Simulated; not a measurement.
# Timings for C6H4N2Se: r²SCAN, CCSD(T) and more

C6H4N2Se (SMILES C=C(C#N)c1cn[se]c1) has 13 atoms, and is taken here as neutral and with spin multiplicity 1. A run at the CCSD(T)/def2-SVP level (164 basis functions) needed 37 s, on 2 threads of an Intel Xeon 6975P-C (Granite Rapids). Every run below took under a minute.

Neighbour distances include: N–Se 1.81 Å, C–Se 1.84 Å, C–N 1.16 to 1.30 Å, C–C 1.35 to 1.47 Å. Single points, computed with an electronic-structure code. Hardware for each run: 2 threads of an Intel Xeon 6975P-C (Granite Rapids).

| Method | Basis | Energy (hartree) | Correlation energy (hartree) | Wall time | Notes |
| --- | --- | --- | --- | --- | --- |
| MP2 | def2-TZVPP (352 functions) | −2739.93114 | −1.59211 | 18 s | 17 frozen orbitals |
| CCSD(T) | def2-SVP (164 functions) | −2739.06519 | −1.41284 | 37 s | 17 frozen orbitals |

No cost ratio is given, since the runs differ in settings.

Another geometry was used too. Neighbour distances include: N–Se 1.78 Å, C–Se 1.83 Å, C–N 1.15 to 1.30 Å, C–C 1.34 to 1.46 Å. Single point, computed with an electronic-structure code. Settings: def2-SVP (164 functions); no search from other starts. r²SCAN-D4 took 2.3 s on 2 threads of an Intel Xeon 6975P-C (Granite Rapids). Result: energy −2741.29512 hartree, HOMO–LUMO gap 3.76 eV.

The CCSD(T)/def2-SVP run was launched with `dft run input.yaml --threads 2 --pin off --max-ram 5220MiB --events-out events.jsonl --progress --plain --runs-dir runs`.

Each time is the wall time of a single run on a shared host, where other jobs can slow it. The program was a development build of December 2026, and later builds may differ in speed. Unless noted, its times include a search for a lower state from other starts. Results belong to these settings; their convergence is not shown here.
